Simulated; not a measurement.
# How long does RPA@PBE take for C9H12NO2Re?

C9H12NO2Re has 25 atoms, and is taken here as neutral and with spin multiplicity 1. A run at the RPA@PBE/def2-SVP level (260 basis functions) needed 25 s, on 4 threads of an AMD EPYC 7R43 (Zen 3), building on an earlier run.

Neighbour distances include: Re–N 2.24 Å, Re–C 1.90 to 2.36 Å, C–O 1.18 Å, C–N 1.48 Å. Single points, run with an electronic-structure code. Settings: no search from other starts; core potential; started from an earlier run. Each one ran with 4 threads of an AMD EPYC 7R43 (Zen 3).

| Method | Basis | Energy (hartree) | Correlation energy (hartree) | HOMO–LUMO gap (eV) | Wall time | Notes |
| --- | --- | --- | --- | --- | --- | --- |
| PBE-D4 | def2-SVP (260 functions) | −632.77167 | – | 3.28 | 8.0 s |  |
| r²SCAN-D4 | def2-TZVP (484 functions) | −633.74211 | – | 3.55 | 29 s |  |
| PBE0-D4 | def2-SVP (260 functions) | −632.73312 | – | 5.21 | 14 s |  |
| B2PLYP | def2-TZVP (484 functions) | −633.39025 | – | – | 63 s | 12 frozen orbitals |
| MP2 | def2-SVP (260 functions) | −631.30899 | −2.22057 | – | 14 s | 12 frozen orbitals |
| RPA@PBE | def2-SVP (260 functions) | −632.22679 | −3.26972 | – | 25 s | 12 frozen orbitals |

No ratio to PBE-D4/def2-SVP is drawn for the higher levels, because of different settings or a start from an earlier run.

The RPA@PBE/def2-SVP run was launched with `dft run in.yaml --threads 4 --pin off --events-out ev --progress --plain --max-ram 9574MiB`.

Each time is the wall time of a single run on a shared host, where other jobs can slow it. The program was a development build of December 2026, and later builds may differ in speed. The results hold for the settings shown, and need not be converged.
